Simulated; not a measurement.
# Timings for C2H4BIn: B3LYP and PBE0

C2H4BIn has 8 atoms, and is taken here as neutral and with spin multiplicity 1. A geometry optimisation at the PBE0-D4/def2-TZVP level (167 basis functions) needed 45 s, on 2 threads of an Arm Neoverse V1. Every run below took under a minute.

Neighbour distances at the start include: In–C 2.57 Å, C–C 1.22 Å, B–C 1.57 Å, C–H 1.06 Å. Geometry optimisations, computed with an electronic-structure code. Settings: core potential.
- B3LYP-D4 (def2-mTZVP, 105 functions): 10 s on 2 threads of an AMD EPYC 9R45 (Zen 5); energy −293.67999 hartree, dipole 5.45 D
- PBE0-D4 (def2-TZVP, 167 functions): 45 s on 2 threads of an Arm Neoverse V1; energy −293.46592 hartree, dipole 4.47 D

No cost ratio is given, since the runs differ in hardware and settings.

The PBE0-D4/def2-TZVP run was launched with `dft run in.yaml --threads 2 --pin off --events-out ev --progress --plain --max-ram 4352MiB`.

Each time is the wall time of a single run on a host shared with other jobs, which makes it rough. The times of the program are those of a development build of December 2026. Unless noted, its times include a search for a lower state from other starts. The results hold for the settings shown, and need not be converged.
